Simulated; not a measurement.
Timings for MnFe3: PBE and r²SCAN

The system is a crystal of composition MnFe3. A run at the r²SCAN level (4 atoms, 12×12×6 k mesh) needed 4.9 min, on 2 threads of an Arm Neoverse N1.

Cell: 4 atoms, space group P4/mmm, edges of 2.832, 2.832 and 5.739 Å, angles of 90°, 11.50 Å³ per atom. Single points with forces, stress and populations, run with an electronic-structure code. Settings: spin-polarised.

Method  Basis        k mesh   Gap (eV)  Pressure (GPa)  Largest force (eV/Å)  Net moment (μB)  Wall time  Hardware                    Notes
PBE     PAW, 420 eV  14×14×8  none      −4.2            0.027                 7.47             3.6 min    1 thread, Arm Neoverse V2   also analysis of states
r²SCAN  PAW, 500 eV  12×12×6  none      0.6             0.008                 7.63             4.9 min    2 threads, Arm Neoverse N1  also Bader charges and fields on a grid

No cost ratio is given, since the runs differ in hardware and settings.

The r²SCAN run was launched with:
    dft run input.yaml --threads 2 --pin off --max-ram 4096MiB --backend cpu --events-out ev --progress --plain --runs-dir out

Each time is the wall time of a single run on a shared host, where other jobs can slow it. The times of the program are those of a development build of December 2026. With spin, its times can include a search for a lower state. Some runs may not have reached the lowest state. The results hold for the settings shown, and need not be converged.
